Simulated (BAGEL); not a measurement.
# Timings for C3H4BCl: HF, B3LYP and more

C3H4BCl (SMILES ClBC1C=C1) has 9 atoms, and is taken here as neutral and with spin multiplicity 1. A run at the B3LYP/cc-pVDZ level (94 basis functions) finished in 8.1 s in BAGEL, on 1 thread of an Arm Neoverse V2.

Neighbour distances include: B–Cl 1.70 Å, C–C 1.28 to 1.54 Å, B–C 1.54 Å, C–H 1.06 to 1.09 Å. Single points, run with BAGEL 1.2.2. Settings: cc-pVDZ (94 functions); density fitting with qzvpp-jkfit. Hardware for each run: 1 thread of an Arm Neoverse V2.
- HF: 1.4 s; energy −600.06771 hartree, HOMO–LUMO gap 12.53 eV, dipole 2.21 D
- B3LYP: 8.1 s; energy −601.73599 hartree, HOMO–LUMO gap 5.77 eV, dipole 2.00 D
- PBE0: 7.5 s; energy −601.39302 hartree, HOMO–LUMO gap 6.18 eV, dipole 2.07 D

No ratio to HF is drawn for B3LYP or PBE0, because of a very short run.

The B3LYP run was launched with `BAGEL_NUM_THREADS=1 BAGEL input.json > input.out`.

Times are wall-clock times, each measured once on a shared host, where other jobs can slow it. The results hold for the settings shown, and need not be converged.
